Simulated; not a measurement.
# How long does HSE06 take for CdZnTe2?

The system is a crystal of composition CdZnTe2. A run at the HSE06 level (16 atoms, 4×4×2 k mesh) needed 30 min, on 8 threads of an Intel Xeon at 2.7 GHz.

Cell: 16 atoms, space group Cm, edges of 7.672, 7.715 and 8.842 Å, angles of 90°, 106.8° and 99.3°, 30.87 Å³ per atom. Single points with forces, stress and bands on a path, computed with an electronic-structure code. Settings: plane waves to 420 eV with PAW; no spin polarisation.
- PBEsol (4×4×4 mesh; also fields on a grid): 3.1 min on 4 threads of an Intel Xeon at 2.7 GHz; gap 0.85 eV, pressure 0.0 GPa, largest force 0.001 eV/Å
- HSE06 (4×4×2 mesh): 30 min on 8 threads of an Intel Xeon at 2.7 GHz; gap 1.89 eV, pressure 1.8 GPa, largest force 0.039 eV/Å

No ratio is drawn from the two times, since the runs differ in hardware and settings.

The HSE06 run was launched with `dft run input.yaml --threads 8 --pin off --max-ram 20480MiB --backend cpu --events-out ev --progress --plain --runs-dir out`.

Each time is the wall time of a single run on a shared host, where other jobs can slow it. The program was a development build of December 2026, and later builds may differ in speed. Gaps are read on the k mesh, which can miss the band edges. The results hold for the settings shown, and need not be converged.
